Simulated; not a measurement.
# GeSiBrCl: results and run times by method

GeSiBrCl (SMILES Cl[Si](=[Ge])Br) has 4 atoms, and is taken here as neutral and with spin multiplicity 3, which need not be its ground state. A run at the CCSD(T)/def2-SVP level (100 basis functions) finished in 24 s, on 1 thread of an Intel Xeon 6975P-C (Granite Rapids). Every run below took under a minute.

Neighbour distances: Si–Br 2.22 Å, Ge–Si 2.34 Å, Si–Cl 2.07 Å. Single points, run with an electronic-structure code. Settings: unrestricted. Each one ran with 1 thread of an Intel Xeon 6975P-C (Granite Rapids).

| Method | Basis | Energy (hartree) | Correlation energy (hartree) | Dipole (D) | Wall time | Notes |
| --- | --- | --- | --- | --- | --- | --- |
| PBE0 | def2-TZVPD (200 functions) | −5400.08835 | – | 0.51 | 20 s | also forces |
| MP2 | def2-TZVPP (180 functions) | −5397.05676 | −0.76499 | – | 11 s | 28 frozen orbitals |
| CCSD(T) | def2-SVP (100 functions) | −5396.11633 | −0.66965 | – | 24 s | 28 frozen orbitals |

No ratio to PBE0/def2-TZVPD is drawn for MP2/def2-TZVPP or CCSD(T)/def2-SVP, since the runs differ in settings.

Another geometry was used too. Neighbour distances: Si–Br 2.29 Å, Ge–Si 2.27 Å, Si–Cl 2.05 Å. Single point, run with an electronic-structure code. Settings: def2-SVP (100 functions); unrestricted; no search from other starts. r²SCAN-D4 took 3.3 s on 1 thread of an Intel Xeon 6975P-C (Granite Rapids). Result: energy −5400.01638 hartree.

The CCSD(T)/def2-SVP run was launched with `dft run input.yaml --threads 1 --pin off --max-ram 2610MiB --events-out events.jsonl --progress --plain --runs-dir runs`.

Times are wall-clock times, each measured once on a host shared with other jobs, which makes it rough. The program was a development build of December 2026, and later builds may differ in speed. Unless noted, its times include a search for a lower state from other starts. Results belong to these settings; their convergence is not shown here.
